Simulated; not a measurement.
Timings for ZnO: PBE, HSE06 and more

The system is a periodic cell of composition ZnO. A run at the HSE06 level (2 atoms, 8×8×8 k mesh) needed 5.9 min, on 1 thread of an Arm Neoverse V2. Every run below took under ten minutes.

Cell: 2 atoms, edges of 3.272, 3.269 and 2.912 Å, angles of 63.6°, 63.5° and 52.9°, 10.77 Å³ per atom. Single points, run with an electronic-structure code. Settings: no spin polarisation. Each one ran with 1 thread of an Arm Neoverse V2.

Method  Basis        k mesh    Gap (eV)  Pressure (GPa)  Largest force (eV/Å)  Wall time  Notes
PBE     PAW, 420 eV  14×14×14  0.47      –               –                     15 s       started from an earlier run; also bands on a path
r²SCAN  PAW, 500 eV  14×14×14  1.00      –               –                     17 s       started from an earlier run; also analysis of states
HSE06   PAW, 420 eV  8×8×8     2.13      −5.8            0.008                 5.9 min    also forces, stress, bands on a path, DOS, populations and fields on a grid

No ratio to PBE is drawn for r²SCAN or HSE06, since the runs differ in settings.

The HSE06 run was launched with:
    dft run input.yaml --threads 1 --pin off --max-ram 2560MiB --backend cpu --events-out ev --progress --plain --runs-dir out

Each time is the wall time of a single run on a shared host, where other jobs can slow it. The program was a development build of December 2026, and later builds may differ in speed. Gaps are read on the k mesh, which can miss the band edges. Results belong to these settings; their convergence is not shown here.
